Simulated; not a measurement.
# What r²SCAN and CCSD(T) cost for C4H9BGe

C4H9BGe (SMILES BC=C[C](=C)[GeH3]) has 15 atoms, and is taken here as neutral and with spin multiplicity 1. A run at the CCSD(T)/def2-SVP level (147 basis functions) finished in 47 s, on 2 threads of an Arm Neoverse V2. Every run below took under a minute.

Neighbour distances include: Ge–C 1.96 Å, C–C 1.35 to 1.46 Å, B–C 1.53 Å, Ge–H 1.53 to 1.54 Å. Single points, run with an electronic-structure code. Hardware for each run: 2 threads of an Arm Neoverse V2.
- MP2 (def2-TZVPP, 329 functions; 14 frozen orbitals): 14 s; energy −2257.77312 hartree, correlation energy −1.00641 hartree
- CCSD(T) (def2-SVP, 147 functions; 14 frozen orbitals): 47 s; energy −2257.24741 hartree, correlation energy −0.94180 hartree

No ratio is drawn from the two times, since the runs differ in settings.

Another geometry was used too. Neighbour distances include: Ge–C 1.96 Å, C–C 1.34 to 1.45 Å, B–C 1.53 Å, Ge–H 1.50 Å. Single point, computed with an electronic-structure code. Settings: def2-SVP (147 functions); no search from other starts. r²SCAN-D4 took 3.3 s on 2 threads of an Arm Neoverse V2. Result: energy −2259.10028 hartree, HOMO–LUMO gap 3.58 eV.

The CCSD(T)/def2-SVP run was launched with `dft run input.yaml --threads 2 --pin off --max-ram 5220MiB --events-out events.jsonl --progress --plain --runs-dir runs`.

Each time is the wall time of a single run on a shared host, where other jobs can slow it. The times of the program are those of a development build of December 2026. Unless noted, its times include a search for a lower state from other starts. Results belong to these settings; their convergence is not shown here.
